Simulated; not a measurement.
C4H10AlClS: results and run times by method

C4H10AlClS (SMILES C[S+]1CC[CH2][AlH-]1[Cl]) has 17 atoms, and is taken here as neutral and with spin multiplicity 1. A run at the CCSD(T)/def2-SVP level (160 basis functions) finished in 44 s, on 4 threads of an Arm Neoverse V1.

Neighbour distances include: Al–Cl 2.16 Å, Al–S 2.51 Å, C–S 1.82 to 1.84 Å, Al–C 1.99 Å. Single points, run with an electronic-structure code. Each run used 4 threads of an Arm Neoverse V1.

Method   Basis                       Energy (hartree)  Correlation energy (hartree)  Wall time  Notes
MP2      def2-TZVPP (390 functions)  −1257.57715       −1.15119                      15 s       19 frozen orbitals
CCSD(T)  def2-SVP (160 functions)    −1256.89730       −1.02121                      44 s       19 frozen orbitals

No ratio is drawn from the two times, since the runs differ in settings.

Another geometry was used too. Neighbour distances include: Al–Cl 2.04 Å, Al–S 2.52 Å, C–S 1.82 Å, Al–C 2.03 Å. Single point, computed with an electronic-structure code. Settings: def2-SVP (160 functions); no search from other starts. r²SCAN-D4 took 3.3 s on 4 threads of an Arm Neoverse V1. Result: energy −1258.71685 hartree.

The CCSD(T)/def2-SVP run was launched with:
    dft run input.yaml --threads 4 --pin off --max-ram 7830MiB --events-out events.jsonl --progress --plain --runs-dir runs

Each time is the wall time of a single run on a shared host, where other jobs can slow it. The program was a development build of December 2026, and later builds may differ in speed. Unless noted, its times include a search for a lower state from other starts. Results belong to these settings; their convergence is not shown here.
